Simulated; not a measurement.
# The cost of calculations on C2FSe

C2FSe (SMILES [C]#C[Se]F) has 4 atoms, and is taken here as neutral and with spin multiplicity 2. A run at the CCSD(T)/def2-SVP level (74 basis functions) took 59 s, on 1 thread of an AMD EPYC (Zen 3). Every run below took under a minute.

Neighbour distances: Se–F 1.78 Å, C–Se 1.73 Å, C–C 1.29 Å. Single points, run with an electronic-structure code. Settings: unrestricted. Each run used 1 thread of an AMD EPYC (Zen 3).

| Method | Basis | Energy (hartree) | Correlation energy (hartree) | Dipole (D) | Wall time | Notes |
| --- | --- | --- | --- | --- | --- | --- |
| PBE0 | def2-TZVPD (171 functions) | −2577.01653 | – | 3.66 | 36 s | also forces |
| MP2 | def2-TZVPP (141 functions) | −2575.67787 | −0.77449 | – | 51 s | 12 frozen orbitals |
| CCSD(T) | def2-SVP (74 functions) | −2575.05412 | −0.67523 | – | 59 s | 12 frozen orbitals |

No ratio to PBE0/def2-TZVPD is drawn for MP2/def2-TZVPP or CCSD(T)/def2-SVP, since the runs differ in settings.

Another geometry was used too. Neighbour distances: Se–F 1.83 Å, C–Se 1.79 Å, C–C 1.23 Å. Single point, computed with an electronic-structure code. Settings: def2-SVP (74 functions); unrestricted; no search from other starts. r²SCAN-D4 took 11 s on 1 thread of an AMD EPYC (Zen 3). Result: energy −2576.87754 hartree.

A busy host probably lengthened the run of r²SCAN-D4.

The CCSD(T)/def2-SVP run was launched with `dft run input.yaml --threads 1 --pin off --max-ram 2610MiB --events-out events.jsonl --progress --plain --runs-dir runs`.

Each time is the wall time of a single run on a host shared with other jobs, which makes it rough. The times of the program are those of a development build of December 2026. Unless noted, its times include a search for a lower state from other starts. Results belong to these settings; their convergence is not shown here.
